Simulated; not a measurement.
# What PBE and CCSD(T) cost for CH6AlSi

CH6AlSi has 9 atoms, and is taken here with a charge of −1 and with spin multiplicity 1. A run at the CCSD(T)/def2-TZVPPD level (235 basis functions) needed 98 s, on 2 threads of an Arm Neoverse V1.

Neighbour distances include: Al–Si 2.57 Å, Si–C 1.92 Å, Si–H 1.52 Å, Al–H 1.68 Å. Single points, computed with an electronic-structure code. Settings: def2-TZVPPD (235 functions). Each one ran with 2 threads of an Arm Neoverse V1.
- PBE-D4: 3.7 s; energy −573.31907 hartree
- r²SCAN-D4: 7.5 s; energy −573.57895 hartree
- B3LYP-D4: 4.9 s; energy −573.72923 hartree
- PBE0-D4: 4.6 s; energy −573.37854 hartree, HOMO–LUMO gap 2.80 eV
- ωB97M-V: 17 s; energy −573.58423 hartree
- CCSD(T) (11 frozen orbitals): 98 s; energy −572.68645 hartree, correlation energy −0.47252 hartree

On like hardware and at like settings, r²SCAN-D4 took about 2.1 times as long as PBE-D4, ωB97M-V about 4.6 times and CCSD(T) about 27 times.

The CCSD(T) run was launched with `dft run in.yaml --threads 2 --pin off --events-out ev --progress --plain --max-ram 4352MiB`.

Times are wall-clock times, each measured once on a shared host, where other jobs can slow it. The program was a development build of December 2026, and later builds may differ in speed. Unless noted, its times include a search for a lower state from other starts. Results belong to these settings; their convergence is not shown here.
